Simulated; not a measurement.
# What PBE0 and CCSD(T) cost for LiSi2H4F

LiSi2H4F has 8 atoms, and is taken here as neutral and with spin multiplicity 1. A run at the CCSD(T)/def2-TZVP level (143 basis functions) finished in 47 s, on 1 thread of an Intel Xeon at 2.5 GHz (Skylake/Cascade Lake).

Neighbour distances include: Si–Si 2.36 Å, Si–F 1.81 Å, Li–Si 2.38 Å, Li–F 1.73 Å. Single points, run with an electronic-structure code. Each one ran with 1 thread of an Intel Xeon at 2.5 GHz (Skylake/Cascade Lake).

| Method | Basis | Energy (hartree) | Correlation energy (hartree) | HOMO–LUMO gap (eV) | Dipole (D) | Wall time | Notes |
| --- | --- | --- | --- | --- | --- | --- | --- |
| PBE0 | def2-TZVPD (179 functions) | −688.49764 | – | 4.13 | 6.00 | 17 s | also forces |
| CCSD(T) | def2-TZVP (143 functions) | −687.78001 | −0.59458 | – | – | 47 s | 11 frozen orbitals |

No cost ratio is given, since the runs differ in settings.

The CCSD(T)/def2-TZVP run was launched with `dft run input.yaml --threads 1 --pin off --max-ram 2610MiB --events-out events.jsonl --progress --plain --runs-dir runs`.

Each time is the wall time of a single run on a shared host, where other jobs can slow it. The times of the program are those of a development build of December 2026. Unless noted, its times include a search for a lower state from other starts. Results belong to these settings; their convergence is not shown here.
